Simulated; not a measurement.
# How long does r²SCAN take for CH5FOSn?

CH5FOSn (SMILES [OH][SnH2][CH2]F) has 9 atoms, and is taken here as neutral and with spin multiplicity 1. A run at the r²SCAN-D4/def2-SVP level (93 basis functions) took 7.2 s, on 2 threads of an Intel Xeon at 2.5 GHz (Skylake/Cascade Lake). Every run below took under ten seconds.

Neighbour distances include: Sn–O 1.95 Å, Sn–C 2.21 Å, C–F 1.37 Å, Sn–H 1.67 to 1.69 Å. Single points, computed with an electronic-structure code. Hardware for each run: 2 threads of an Intel Xeon at 2.5 GHz (Skylake/Cascade Lake).

| Method | Basis | Energy (hartree) | Wall time | Notes |
| --- | --- | --- | --- | --- |
| r²SCAN-D4 | def2-SVP (93 functions) | −430.24328 | 7.2 s | no search from other starts; core potential |
| HF | STO-3G (47 functions) | −6175.48706 | 3.3 s |  |

No ratio is drawn from the two times, since the runs differ in settings. A busy host probably lengthened the run of HF/STO-3G.

The r²SCAN-D4/def2-SVP run was launched with `dft run input.yaml --threads 2 --pin off --max-ram 4350MiB --events-out events.jsonl --progress --plain --runs-dir runs`.

Each time is the wall time of a single run on a shared host, where other jobs can slow it. The times of the program are those of a development build of December 2026. Unless noted, its times include a search for a lower state from other starts. The results hold for the settings shown, and need not be converged.
